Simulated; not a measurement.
# Si2H2ClF at 6 levels of theory: results, times and hardware

Si2H2ClF has 6 atoms, and is taken here as neutral and with spin multiplicity 1. A run at the CCSD(T)/def2-TZVPP level (185 basis functions) finished in 48 s, on 2 threads of an Arm Neoverse V1. Every run below took under a minute.

Neighbour distances: Si–Cl 2.03 Å, Si–Si 2.23 Å, Si–F 1.59 Å, Si–H 1.50 Å. Single points, computed with an electronic-structure code. Settings: def2-TZVPP (185 functions). Hardware for each run: 2 threads of an Arm Neoverse V1.

| Method | Energy (hartree) | Correlation energy (hartree) | HOMO–LUMO gap (eV) | Wall time | Notes |
| --- | --- | --- | --- | --- | --- |
| PBE-D4 | −1139.79090 | – | – | 2.1 s |  |
| r²SCAN-D4 | −1140.23929 | – | – | 4.6 s |  |
| B3LYP-D4 | −1140.42615 | – | – | 2.8 s |  |
| PBE0-D4 | −1139.87420 | – | 4.05 | 3.3 s |  |
| ωB97M-V | −1140.27039 | – | – | 9.5 s |  |
| CCSD(T) | −1138.82621 | −0.74202 | – | 48 s | 16 frozen orbitals |

At the same numerical settings on the same kind of machine, r²SCAN-D4 took about 2.2 times as long as PBE-D4, ωB97M-V about 4.5 times and CCSD(T) about 23 times.

The CCSD(T) run was launched with `dft run in.yaml --threads 2 --pin off --events-out ev --progress --plain --max-ram 4352MiB`.

Times are wall-clock times, each measured once on a host shared with other jobs, which makes it rough. The times of the program are those of a development build of December 2026. Unless noted, its times include a search for a lower state from other starts. The results hold for the settings shown, and need not be converged.
